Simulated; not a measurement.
# What PBE and full CI cost for BeAl

BeAl has 2 atoms, and is taken here with a charge of +1 and with spin multiplicity 5, which need not be its ground state. A run at the full CI/cc-pVTZ level (64 basis functions) finished in 8.0 s, on 1 thread of an AMD EPYC 9B14.

Neighbour distances: Be–Al 2.12 Å. Single points, computed with an electronic-structure code.

| Method | Basis | Energy (hartree) | Correlation energy (hartree) | Wall time | Hardware | Notes |
| --- | --- | --- | --- | --- | --- | --- |
| BLYP | cc-pVTZ (64 functions) | −256.61650 | – | 1.4 s | 1 thread, AMD EPYC 9B14 | unrestricted |
| PBE | cc-pVTZ (64 functions) | −256.45990 | – | 1.3 s | 1 thread, AMD EPYC 9B14 | unrestricted |
| B97M-V | cc-pVTZ (64 functions) | −256.58511 | – | 5.5 s | 1 thread, AMD EPYC 9B14 | unrestricted |
| r²SCAN | cc-pVTZ (64 functions) | −256.60797 | – | 2.6 s | 1 thread, AMD EPYC 9B14 | unrestricted |
| HF | cc-pVTZ (64 functions) | −256.10074 | – | 0.57 s | 1 thread, AMD EPYC 9B14 | unrestricted |
| B3LYP | cc-pVTZ (64 functions) | −256.63932 | – | 0.78 s | 1 thread, AMD EPYC 9B14 | unrestricted |
| PBE0 | cc-pVTZ (64 functions) | −256.48914 | – | 0.81 s | 1 thread, AMD EPYC 9B14 | unrestricted |
| ωB97M-V | cc-pVTZ (64 functions) | −256.58206 | – | 3.7 s | 1 thread, AMD EPYC 9B14 | unrestricted |
| B2PLYP | cc-pVTZ (64 functions) | −256.48183 | – | 1.5 s | 1 thread, AMD EPYC 9B14 | 6 frozen orbitals; unrestricted |
| RPA@PBE | cc-pVTZ (64 functions) | −256.20079 | −0.11322 | 2.2 s | 1 thread, AMD EPYC 9B14 | 6 frozen orbitals; unrestricted |
| CCSD(T) | cc-pVTZ (64 functions) | −256.13424 | −0.03349 | 1.7 s | 1 thread, AMD EPYC 9B14 | 6 frozen orbitals; unrestricted |
| CCSD(T) | def2-QZVPP (106 functions) | −256.13843 | −0.03430 | 4.6 s | 4 threads, Arm Neoverse N1 | 6 frozen orbitals; unrestricted |
| CCSDT | 6-31++G** (42 functions) | −256.10215 | −0.02974 | 7.5 s | 1 thread, AMD EPYC 9B14 | 6 frozen orbitals; restricted open-shell; also forces |
| CCSDT(Q) | cc-pVTZ (64 functions) | −256.13473 | −0.03399 | 8.5 s | 1 thread, AMD EPYC 9B14 | 6 frozen orbitals; unrestricted |
| full CI | cc-pVTZ (64 functions) | −256.13464 | – | 8.0 s | 1 thread, AMD EPYC 9B14 | 6 frozen orbitals; restricted open-shell |

No ratio to PBE/cc-pVTZ is drawn for the higher levels, because of different hardware or settings or searches for a lower state. CCSDT(Q)/cc-pVTZ lies 0.49 millihartree below CCSD(T)/cc-pVTZ.

The full CI/cc-pVTZ run was launched with `dft run in.yaml --threads 1 --pin off --events-out ev --progress --plain --max-ram 2393MiB`.

Each time is the wall time of a single run on a shared host, where other jobs can slow it. The times of the program are those of a development build of December 2026. Unless noted, its times include a search for a lower state from other starts. Results belong to these settings; their convergence is not shown here.
